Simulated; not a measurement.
# B2NH: results and run times by method

B2NH has 4 atoms, and is taken here as neutral and with spin multiplicity 1. A run at the CCSD(T)/def2-QZVPP level (201 basis functions) took 14 s, on 1 thread of an Intel Xeon 6975P-C (Granite Rapids).

Neighbour distances: B–N 1.26 to 1.37 Å, B–H 1.17 Å. Single points, run with an electronic-structure code. Settings: def2-QZVPP (201 functions). Hardware for each run: 1 thread of an Intel Xeon 6975P-C (Granite Rapids).

| Method | Energy (hartree) | Correlation energy (hartree) | Wall time | Notes |
| --- | --- | --- | --- | --- |
| BLYP | −105.00903 | – | 2.7 s | unrestricted |
| PBE | −104.88118 | – | 2.6 s | unrestricted |
| B97M-V | −105.04999 | – | 7.0 s | unrestricted |
| r²SCAN | −104.96159 | – | 9.0 s | unrestricted |
| HF | −104.40260 | – | 8.5 s | unrestricted |
| B3LYP | −105.04636 | – | 6.5 s | unrestricted |
| PBE0 | −104.88988 | – | 6.0 s | unrestricted |
| ωB97M-V | −105.00123 | – | 6.5 s | unrestricted |
| B2PLYP | −104.95245 | – | 11 s | 3 frozen orbitals; unrestricted |
| CCSD(T) | −104.81173 | −0.40917 | 14 s | 3 frozen orbitals |

No ratio to PBE is drawn for the higher levels, because of different settings or searches for a lower state.

The CCSD(T) run was launched with `dft run in.yaml --threads 1 --pin off --events-out ev --progress --plain --max-ram 2393MiB`.

Times are wall-clock times, each measured once on a host shared with other jobs, which makes it rough. The times of the program are those of a development build of December 2026. Unless noted, its times include a search for a lower state from other starts. Results belong to these settings; their convergence is not shown here.
